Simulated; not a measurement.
# CHOTe at 6 levels of theory: results, times and hardware

CHOTe has 4 atoms, and is taken here with a charge of +1 and with spin multiplicity 1. A run at the CCSD(T)/def2-TZVPP level (126 basis functions) needed 68 s, on 2 threads of an Arm Neoverse N1. Every run below took under five minutes.

Neighbour distances: Te–O 1.77 Å, C–Te 1.92 Å, C–H 1.09 Å. Single points, computed with an electronic-structure code. Settings: def2-TZVPP (126 functions); core potential. Each run used 2 threads of an Arm Neoverse N1.

| Method | Energy (hartree) | Correlation energy (hartree) | HOMO–LUMO gap (eV) | Wall time | Notes |
| --- | --- | --- | --- | --- | --- |
| PBE-D4 | −381.36359 | – | – | 2.8 s |  |
| r²SCAN-D4 | −381.52454 | – | – | 5.5 s |  |
| B3LYP-D4 | −381.56607 | – | – | 3.1 s |  |
| PBE0-D4 | −381.35095 | – | 2.55 | 2.9 s |  |
| ωB97M-V | −381.39864 | – | – | 22 s |  |
| CCSD(T) | −380.69202 | −0.86927 | – | 68 s | 6 frozen orbitals |

On like hardware and at like settings, r²SCAN-D4 took about 2.0 times as long as PBE-D4, ωB97M-V about 7.8 times and CCSD(T) about 24 times. The T1 diagnostic reaches 0.047, so coupled cluster is less dependable here than usual.

The CCSD(T) run was launched with `dft run in.yaml --threads 2 --pin off --events-out ev --progress --plain --max-ram 4352MiB`.

Times are wall-clock times, each measured once on a host shared with other jobs, which makes it rough. The times of the program are those of a development build of December 2026. Unless noted, its times include a search for a lower state from other starts. The results hold for the settings shown, and need not be converged.
